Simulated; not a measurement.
# GaSi2NH6: results and run times by method

GaSi2NH6 has 10 atoms, and is taken here as neutral and with spin multiplicity 1. A run at the r²SCAN-D4/def2-SVP level (112 basis functions) needed 3.9 s, on 2 threads of an Arm Neoverse N1.

Neighbour distances: Ga–N 1.91 Å, Si–N 1.61 Å, Si–H 1.46 to 1.47 Å. No bond of normal length joins GaSiNH2 and SiH4, which come within 3.32 Å. Single points, run with an electronic-structure code. Each one ran with 2 threads of an Arm Neoverse N1.
- r²SCAN-D4 (def2-SVP, 112 functions; no search from other starts): 3.9 s; energy −2561.58555 hartree
- HF (STO-3G, 47 functions): 2.3 s; energy −2529.17687 hartree

No ratio is drawn from the two times, since the runs differ in settings.

The r²SCAN-D4/def2-SVP run was launched with `dft run input.yaml --threads 2 --pin off --max-ram 4350MiB --events-out events.jsonl --progress --plain --runs-dir runs`.

Each time is the wall time of a single run on a host shared with other jobs, which makes it rough. The program was a development build of December 2026, and later builds may differ in speed. Unless noted, its times include a search for a lower state from other starts. Results belong to these settings; their convergence is not shown here.
